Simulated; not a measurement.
# What HF and r²SCAN cost for CH5BeNS

CH5BeNS has 9 atoms, and is taken here as neutral and with spin multiplicity 1. A run at the r²SCAN-D4/def2-SVP level (80 basis functions) needed 1.3 s, on 2 threads of an AMD EPYC 7R43 (Zen 3). Every run below took under ten seconds.

Neighbour distances include: C–S 1.70 Å, Be–S 2.42 Å, C–N 1.26 Å, Be–N 1.73 Å. Single points, computed with an electronic-structure code. Each run used 2 threads of an AMD EPYC 7R43 (Zen 3).
- r²SCAN-D4 (def2-SVP, 80 functions; no search from other starts): 1.3 s; energy −508.44559 hartree
- HF (STO-3G, 29 functions): 0.18 s; energy −501.60392 hartree

No ratio is drawn from the two times, since the runs differ in settings.

The r²SCAN-D4/def2-SVP run was launched with `dft run input.yaml --threads 2 --pin off --max-ram 4350MiB --events-out events.jsonl --progress --plain --runs-dir runs`.

Times are wall-clock times, each measured once on a shared host, where other jobs can slow it. The times of the program are those of a development build of December 2026. Unless noted, its times include a search for a lower state from other starts. Results belong to these settings; their convergence is not shown here.
